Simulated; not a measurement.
# CPSSi: results and run times by method

CPSSi (SMILES [C][S].[Si][P]) has 4 atoms, and is taken here as neutral and with spin multiplicity 2. A run at the r²SCAN-D4/def2-SVP level (68 basis functions) finished in 8.1 s, on 1 thread of an Arm Neoverse V1. Every run below took under ten seconds.

Neighbour distances: Si–P 2.10 Å, C–S 1.53 Å. No bond of normal length joins CS and SiP, which come within 3.22 Å. Single points, computed with an electronic-structure code. Settings: unrestricted. Each one ran with 1 thread of an Arm Neoverse V1.

| Method | Basis | Energy (hartree) | Wall time | Notes |
| --- | --- | --- | --- | --- |
| r²SCAN-D4 | def2-SVP (68 functions) | −1066.50649 | 8.1 s | no search from other starts |
| HF | STO-3G (32 functions) | −1052.86993 | 1.8 s |  |

No cost ratio is given, since the runs differ in settings. ⟨S²⟩ of the unrestricted determinant reaches 1.49, against 0.75 for a pure spin state.

The r²SCAN-D4/def2-SVP run was launched with `dft run input.yaml --threads 1 --pin off --max-ram 2610MiB --events-out events.jsonl --progress --plain --runs-dir runs`.

Each time is the wall time of a single run on a host shared with other jobs, which makes it rough. The program was a development build of December 2026, and later builds may differ in speed. Unless noted, its times include a search for a lower state from other starts. The results hold for the settings shown, and need not be converged.
